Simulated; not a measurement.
CHFSiZn: results and run times by method

CHFSiZn (SMILES [C]#[Si][ZnH-][F]) has 5 atoms, and is taken here with a charge of −1 and with spin multiplicity 2. A run at the r²SCAN-D4/def2-SVPD level (109 basis functions) needed 3.6 s, on 2 threads of an Intel Xeon 6975P-C (Granite Rapids).

Neighbour distances: Zn–Si 2.36 Å, Zn–F 1.85 Å, Si–C 1.73 Å, Zn–H 1.58 Å. Single points, computed with an electronic-structure code. Settings: unrestricted. Each run used 2 threads of an Intel Xeon 6975P-C (Granite Rapids).

Method     Basis                      Energy (hartree)  Wall time  Notes
r²SCAN-D4  def2-SVPD (109 functions)  −2206.80530       3.6 s      no search from other starts
HF         STO-3G (38 functions)      −2178.73100       6.9 s

No ratio is drawn from the two times, since the runs differ in settings. ⟨S²⟩ of the unrestricted determinant reaches 3.25, against 0.75 for a pure spin state.

The r²SCAN-D4/def2-SVPD run was launched with:
    dft run input.yaml --threads 2 --pin off --max-ram 4350MiB --events-out events.jsonl --progress --plain --runs-dir runs

Times are wall-clock times, each measured once on a host shared with other jobs, which makes it rough. The times of the program are those of a development build of December 2026. Unless noted, its times include a search for a lower state from other starts. The results hold for the settings shown, and need not be converged.
